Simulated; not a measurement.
# What PBE and r²SCAN cost for MgTi2Si4O12

The system is a crystal of composition MgTi2Si4O12. A run at the r²SCAN level (19 atoms, 4×4×5 k mesh) finished in 28 min, on 2 threads of an Intel Xeon at 2.5 GHz (Skylake/Cascade Lake).

Cell: 19 atoms, space group C2, edges of 6.636, 6.636 and 5.356 Å, angles of 105.1°, 105.1° and 82.9°, 11.55 Å³ per atom. Single points with forces, stress, populations and field gradients, computed with an electronic-structure code. Settings: a 4×4×5 k mesh; spin-polarised. Each run used 2 threads of an Intel Xeon at 2.5 GHz (Skylake/Cascade Lake).
- PBE (plane waves to 420 eV with PAW): 3.4 min; gap 0.16 eV, pressure −1.0 GPa, largest force 0.023 eV/Å, net moment 2.00 μB
- r²SCAN (plane waves to 500 eV with PAW; also fields on a grid): 28 min; gap 0.20 eV, pressure −6.0 GPa, largest force 0.591 eV/Å, net moment 2.00 μB

No ratio is drawn from the two times, since the runs differ in settings.

The r²SCAN run was launched with `dft run input.yaml --threads 2 --pin off --max-ram 5120MiB --backend cpu --events-out ev --progress --plain --runs-dir out`.

Each time is the wall time of a single run on a host shared with other jobs, which makes it rough. The program was a development build of December 2026, and later builds may differ in speed. With spin, its times can include a search for a lower state. Gaps are read on the k mesh, which can miss the band edges. Some runs may not have reached the lowest state. Results belong to these settings; their convergence is not shown here.
